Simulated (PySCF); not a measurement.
# What BLYP and CAM-B3LYP cost for PmH6O3

PmH6O3 has 10 atoms, and is taken here with a charge of +3 and with spin multiplicity 1. A run at the CAM-B3LYP level (105 basis functions) needed 11 s in PySCF, on 2 threads of an Arm Neoverse V2, building on an earlier run. Every run below took under a minute.

Neighbour distances: Pm–O 2.32 Å, O–H 0.99 Å. Single points with forces, run with PySCF 2.14.0. Settings: Pm lcecp-1-SVP with ECP50, O def2-SVP, H def2-SVP (105 functions); density fitting; 4 f electrons in the core, outside the multiplicity; started from an earlier run. Hardware for each run: 2 threads of an Arm Neoverse V2.

| Method | Energy (hartree) | HOMO–LUMO gap (eV) | Wall time |
| --- | --- | --- | --- |
| BLYP | −262.08403 | 5.37 | 9.9 s |
| CAM-B3LYP | −262.04859 | 10.63 | 11 s |

No cost ratio is given, because of a start from an earlier run.

The CAM-B3LYP run was launched with `OMP_NUM_THREADS=2 python run.py`.

Times are wall-clock times, each measured once on a host shared with other jobs, which makes it rough. Results belong to these settings; their convergence is not shown here.
